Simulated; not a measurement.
# Na31Cl32: results and run times by method

The system is a supercell of composition Na31Cl32 with a charge of −1 per cell. A run at the HSE06 level (63 atoms, 1×1×1 shifted k mesh) finished in 14 s, on one NVIDIA GB200 GPU and 8 threads of an Arm Neoverse V2.

Cell: 63 atoms, edges of 11.200 Å, angles of 90°, 22.30 Å³ per atom. Single point with forces, populations and analysis of states, computed with an electronic-structure code. Settings: plane waves to 420 eV with PAW; a 1×1×1 shifted k mesh; no spin polarisation; symmetry off. HSE06 took 14 s on one NVIDIA GB200 GPU and 8 threads of an Arm Neoverse V2. Result: gap 7.02 eV, largest force 0.013 eV/Å.

Starting cell: 63 atoms, edges of 11.200 Å, angles of 90°, 22.30 Å³ per atom. Its atoms' positions may differ from those above. Relaxation of the atoms, run with an electronic-structure code. Further output: populations. Settings: plane waves to 420 eV with PAW; a 1×1×1 shifted k mesh; no spin polarisation; symmetry off. PBEsol took 2.6 s on one NVIDIA GB200 GPU and 8 threads of an Arm Neoverse V2. Result: gap 5.46 eV.

The HSE06 run was launched with `dft run in.yaml --threads 8 --pin off --max-ram 118750MiB --runs-dir r --events-out ev --progress --plain --backend cuda --devices 0, --max-vram 170GiB`.

Each time is the wall time of a single run on a shared host, where other jobs can slow it. Other jobs may have used the GPU too. The program was a development build of December 2026, and later builds may differ in speed. Gaps lie between the cell's highest filled and lowest empty level on the k mesh. Results belong to these settings; their convergence is not shown here.
